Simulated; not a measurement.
# How long does CCSD(T) take for C2H6FGaO2?

C2H6FGaO2 (SMILES C[O][Ga]([F])[O]C) has 12 atoms, and is taken here as neutral and with spin multiplicity 1. A run at the CCSD(T)/def2-SVP level (132 basis functions) finished in 27 s, on 4 threads of an Arm Neoverse V1.

Neighbour distances: Ga–F 1.74 Å, Ga–O 1.76 Å, C–O 1.41 Å, C–H 1.09 to 1.10 Å. Single points, computed with an electronic-structure code. Each run used 4 threads of an Arm Neoverse V1.

| Method | Basis | Energy (hartree) | Correlation energy (hartree) | HOMO–LUMO gap (eV) | Dipole (D) | Wall time | Notes |
| --- | --- | --- | --- | --- | --- | --- | --- |
| BLYP-D4 | def2-TZVPP (287 functions) | −2255.19704 | – | 4.37 | – | 3.1 s |  |
| revPBE-D4 | def2-TZVPP (287 functions) | −2254.95243 | – | 4.53 | – | 3.1 s |  |
| B97M-V | def2-TZVPP (287 functions) | −2254.72812 | – | 4.97 | – | 15 s |  |
| r²SCAN-D4 | def2-TZVPP (287 functions) | −2255.01099 | – | 5.09 | 1.99 | 7.5 s | also forces |
| HSE06-D4 | def2-TZVPP (287 functions) | −2254.56337 | – | 6.23 | – | 6.0 s |  |
| LC-ωPBE | def2-TZVPP (287 functions) | −2254.74367 | – | 12.19 | – | 4.1 s |  |
| PBE0-D4 | def2-TZVPP (287 functions) | −2254.57957 | – | 7.01 | – | 4.7 s |  |
| PBE-QIDH | def2-TZVPP (287 functions) | −2254.19948 | – | – | – | 10 s | 14 frozen orbitals |
| MP2 | def2-TZVPP (287 functions) | −2253.15800 | −1.29606 | – | – | 6.0 s | 14 frozen orbitals |
| RPA@PBE | def2-TZVPP (287 functions) | −2253.77823 | −2.01213 | – | – | 9.0 s | 14 frozen orbitals |
| CCSD(T) | def2-SVP (132 functions) | −2252.31368 | −1.10390 | – | – | 27 s | 14 frozen orbitals |

On like hardware and at like settings, PBE-QIDH/def2-TZVPP took about 3.2 times as long as BLYP-D4/def2-TZVPP, MP2/def2-TZVPP about 1.9 times and RPA@PBE/def2-TZVPP about 2.9 times. No ratio to BLYP-D4/def2-TZVPP is drawn for r²SCAN-D4/def2-TZVPP or CCSD(T)/def2-SVP, since the runs differ in settings.

The CCSD(T)/def2-SVP run was launched with `dft run in.yaml --threads 4 --pin off --events-out ev --progress --plain --max-ram 10444MiB`.

Times are wall-clock times, each measured once on a shared host, where other jobs can slow it. The times of the program are those of a development build of December 2026. Unless noted, its times include a search for a lower state from other starts. Results belong to these settings; their convergence is not shown here.
